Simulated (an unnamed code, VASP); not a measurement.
# Timings for K3GaF6: PBE and r²SCAN

The system is a crystal of composition K3GaF6. A run at the r²SCAN level (10 atoms, 6×6×6 k mesh) took 3.8 s in the unnamed code, on 2 threads of an AMD EPYC 9R45 (Zen 5).

Cell: 10 atoms, space group Fm-3m, edges of 6.148 Å, angles of 60°, 16.43 Å³ per atom. Single points with forces, stress and bands on a path, computed with the unnamed code. Settings: a 6×6×6 k mesh; no spin polarisation. Each one ran with 2 threads of an AMD EPYC 9R45 (Zen 5).

| Method | Basis | Gap (eV) | Pressure (GPa) | Largest force (eV/Å) | Wall time |
| --- | --- | --- | --- | --- | --- |
| PBE | PAW, 420 eV | 6.15 | 3.4 | 0.398 | 1.8 s |
| r²SCAN | PAW, 500 eV | 6.97 | 0.0 | 0.000 | 3.8 s |

No ratio is drawn from the two times, since the runs differ in settings.

Starting cell: 10 atoms, space group Fm-3m, edges of 6.158 Å, angles of 60°, 16.51 Å³ per atom. Relaxation of cell and atoms, computed with VASP 6.6.1. Settings: plane waves to 660 eV with PAW (F, Ga_d, K_sv); a 6×6×6 k mesh; no spin polarisation; r²SCAN+rVV10 with 1 MPI rank on an Intel Xeon (Emerald Rapids). Result: relaxed volume 16.15 Å³/atom, gap 6.96 eV.

The r²SCAN run was launched with `dft run input.yaml --threads 2 --pin off --max-ram 3686MiB --backend cpu --events-out ev --progress --plain --runs-dir out`.

Times are wall-clock times, each measured once on a shared host, where other jobs can slow it. The unnamed code was a development build of December 2026, and later builds may differ in speed. Gaps are read on the k mesh, which can miss the band edges. Results belong to these settings; their convergence is not shown here.
